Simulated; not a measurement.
# YS: results and run times by method

YS has 2 atoms, and is taken here with a charge of +1 and with spin multiplicity 5, which need not be its ground state. A run at the CCSDT(Q)/def2-TZVPP level (98 basis functions) needed 31 s, on one NVIDIA H100 GPU and 2 threads of an AMD EPYC 7R13 (Zen 3).

Neighbour distances: Y–S 2.55 Å. Single points, run with an electronic-structure code. Settings: def2-TZVPP (98 functions); unrestricted; core potential.

| Method | Energy (hartree) | Correlation energy (hartree) | Wall time | Hardware | Notes |
| --- | --- | --- | --- | --- | --- |
| BLYP | −436.09111 | – | 8.0 s | 1 × NVIDIA H100 + 2 threads, AMD EPYC 7R13 (Zen 3) |  |
| PBE | −435.94980 | – | 9.5 s | 1 × NVIDIA H100 + 2 threads, AMD EPYC 7R13 (Zen 3) |  |
| r²SCAN | −436.11212 | – | 14 s | 1 × NVIDIA H100 + 2 threads, AMD EPYC 7R13 (Zen 3) | also forces |
| HF | −435.13299 | – | 7.5 s | 1 thread, AMD EPYC 7R13 (Zen 3) |  |
| B3LYP | −436.15089 | – | 7.0 s | 1 × NVIDIA H100 + 2 threads, AMD EPYC 7R13 (Zen 3) |  |
| PBE0 | −435.97445 | – | 5.0 s | 1 × NVIDIA H100 + 2 threads, AMD EPYC 7R13 (Zen 3) | also forces |
| ωB97M-V | −436.02120 | – | 10 s | 1 × NVIDIA H100 + 2 threads, AMD EPYC 7R13 (Zen 3) | also forces |
| B2PLYP | −435.85717 | – | 4.6 s | 1 × NVIDIA H100 + 2 threads, AMD EPYC 7R13 (Zen 3) | 9 frozen orbitals |
| RPA@PBE | −435.40291 | −0.28820 | 25 s | 1 × NVIDIA H100 + 2 threads, AMD EPYC 7R13 (Zen 3) | 9 frozen orbitals |
| CCSD(T) | −435.29173 | −0.15874 | 20 s | 1 × NVIDIA H100 + 2 threads, AMD EPYC 7R13 (Zen 3) | 9 frozen orbitals; also forces |
| CCSDT(Q) | −435.29307 | −0.16008 | 31 s | 1 × NVIDIA H100 + 2 threads, AMD EPYC 7R13 (Zen 3) | 9 frozen orbitals |

No ratio to PBE is drawn for the higher levels, because of different settings or searches for a lower state. CCSDT(Q) lies 1.34 millihartree below CCSD(T).

The CCSDT(Q) run was launched with `dft run in.yaml --threads 2 --pin off --events-out ev --progress --plain --max-ram 15360MiB --backend cuda --devices 0, --max-vram 18GiB`.

Each time is the wall time of a single run on a host shared with other jobs, which makes it rough. Other jobs may have used the GPU too. The program was a development build of December 2026, and later builds may differ in speed. Unless noted, its times include a search for a lower state from other starts. Results belong to these settings; their convergence is not shown here.
